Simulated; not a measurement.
How long does r²SCAN take for ZrAg4Se3?

The system is a crystal of composition ZrAg4Se3. A run at the r²SCAN level (8 atoms, 6×6×6 k mesh) finished in 17 s, on 1 thread of an AMD EPYC 9R45 (Zen 5). Every run below took under a minute.

Cell: 8 atoms, space group P-43m, edges of 5.603 Å, angles of 90°, 21.99 Å³ per atom. Single points with forces and stress, run with an electronic-structure code. Settings: no spin polarisation. Each run used 1 thread of an AMD EPYC 9R45 (Zen 5).

Method  Basis        k mesh  Gap (eV)  Pressure (GPa)  Largest force (eV/Å)  Wall time
PBE     PAW, 420 eV  4×4×4   none      0.0             0.002                 3.5 s
r²SCAN  PAW, 500 eV  6×6×6   0.14      −1.5            0.208                 17 s

No ratio is drawn from the two times, since the runs differ in settings.

The r²SCAN run was launched with:
    dft run input.yaml --threads 1 --pin off --max-ram 2560MiB --backend cpu --events-out ev --progress --plain --runs-dir out

Each time is the wall time of a single run on a host shared with other jobs, which makes it rough. The times of the program are those of a development build of December 2026. Gaps are read on the k mesh, which can miss the band edges. Results belong to these settings; their convergence is not shown here.
